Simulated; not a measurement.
C2H6IIn at 3 levels of theory: results, times and hardware

C2H6IIn has 10 atoms, and is taken here as neutral and with spin multiplicity 3, which need not be its ground state. A run at the PBE0-D4/def2-TZVP level (198 basis functions) needed 12 s, on 4 threads of an Arm Neoverse V1.

Neighbour distances: In–I 2.72 Å, In–C 2.15 Å, C–H 1.10 Å. Single points, run with an electronic-structure code. Settings: def2-TZVP (198 functions); unrestricted; no search from other starts; core potential. Each one ran with 4 threads of an Arm Neoverse V1.

Method     Energy (hartree)  Wall time  Notes
PBE-D4     −567.48125        4.7 s      started from an earlier run
r²SCAN-D4  −567.73839        11 s       started from an earlier run
PBE0-D4    −567.51115        12 s

No ratio to PBE-D4 is drawn for r²SCAN-D4 or PBE0-D4, because of different settings or a start from an earlier run.

The PBE0-D4 run was launched with:
    dft run in.yaml --threads 4 --pin off --events-out ev --progress --plain --max-ram 3916MiB

Times are wall-clock times, each measured once on a shared host, where other jobs can slow it. The times of the program are those of a development build of December 2026. The results hold for the settings shown, and need not be converged.
